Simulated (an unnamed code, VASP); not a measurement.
# How long does r²SCAN take for Cr3Os?

The system is a crystal of composition Cr3Os. A relaxation of cell and atoms at the r²SCAN+U level (8 atoms, 4×4×4 k mesh) took 14 min in VASP, with 1 MPI rank on an Intel Xeon Platinum 8488C (Sapphire Rapids).

Starting cell: 8 atoms, space group Pm-3n, edges of 4.695 Å, angles of 90°, 12.94 Å³ per atom. Relaxation of cell and atoms, computed with VASP 6.6.1. Settings: plane waves to 660 eV with PAW (Cr_pv, Os); a 4×4×4 k mesh; no spin polarisation. r²SCAN+U (U = 1 eV on Cr) took 14 min with 1 MPI rank on an Intel Xeon Platinum 8488C (Sapphire Rapids). Result: relaxed volume 12.38 Å³/atom, no gap.

The time of r²SCAN+U includes a first relaxation with PBE, which took 2.5 min.

Starting cell: 8 atoms, space group Pm-3n, edges of 4.677 Å, angles of 90°, 12.79 Å³ per atom. Relaxation of cell and atoms, run with the unnamed code. Further output: fields on a grid. Settings: plane waves to 420 eV with PAW; an 8×8×8 k mesh; no spin polarisation; PBE. Result: relaxed volume 12.51 Å³/atom, no gap.

Each step of the r²SCAN+U run was launched with `mpirun -np 1 vasp_std > vasp.out`.

Each time is the wall time of a single run on a host shared with other jobs, which makes it rough. The unnamed code was a development build of December 2026. Results belong to these settings; their convergence is not shown here.
